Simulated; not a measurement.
# How long does PBE0 take for C10?

C10 has 10 atoms, and is taken here as neutral and with spin multiplicity 3, which need not be its ground state. A run at the PBE0-D4/def2-TZVP level (310 basis functions) needed 45 s, on 4 threads of an Arm Neoverse V2. Every run below took under a minute.

Neighbour distances: C–C 1.31 Å. Single points, run with an electronic-structure code. Settings: def2-TZVP (310 functions); unrestricted; no search from other starts. Hardware for each run: 4 threads of an Arm Neoverse V2.

| Method | Energy (hartree) | Wall time | Notes |
| --- | --- | --- | --- |
| PBE-D4 | −380.25014 | 37 s | started from an earlier run |
| r²SCAN-D4 | −380.48066 | 44 s | started from an earlier run |
| PBE0-D4 | −380.21760 | 45 s |  |

No ratio to PBE-D4 is drawn for r²SCAN-D4 or PBE0-D4, because of different settings or a start from an earlier run.

The PBE0-D4 run was launched with `dft run in.yaml --threads 4 --pin off --events-out ev --progress --plain --max-ram 8704MiB`.

Times are wall-clock times, each measured once on a host shared with other jobs, which makes it rough. The program was a development build of December 2026, and later builds may differ in speed. The results hold for the settings shown, and need not be converged.
